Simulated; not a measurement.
# Timings for B6C: PBE and r²SCAN

The system is a crystal of composition B6C. A run at the r²SCAN level (7 atoms, 12×12×12 k mesh) finished in 79 s, on 1 thread of an Arm Neoverse N1.

Cell: 7 atoms, space group R3m, edges of 4.098 Å, angles of 80.6°, 9.47 Å³ per atom. Single points with forces and stress, run with an electronic-structure code. Settings: no spin polarisation. Hardware for each run: 1 thread of an Arm Neoverse N1.
- PBE (plane waves to 420 eV with PAW; 6×6×6 mesh): 7.1 s; no gap, pressure 0.0 GPa, largest force 0.024 eV/Å
- r²SCAN (plane waves to 500 eV with PAW; 12×12×12 mesh): 79 s; no gap, pressure −1.4 GPa, largest force 0.078 eV/Å

No ratio is drawn from the two times, since the runs differ in settings.

The r²SCAN run was launched with `dft run input.yaml --threads 1 --pin off --max-ram 2560MiB --backend cpu --events-out ev --progress --plain --runs-dir out`.

Times are wall-clock times, each measured once on a shared host, where other jobs can slow it. The times of the program are those of a development build of December 2026. The results hold for the settings shown, and need not be converged.
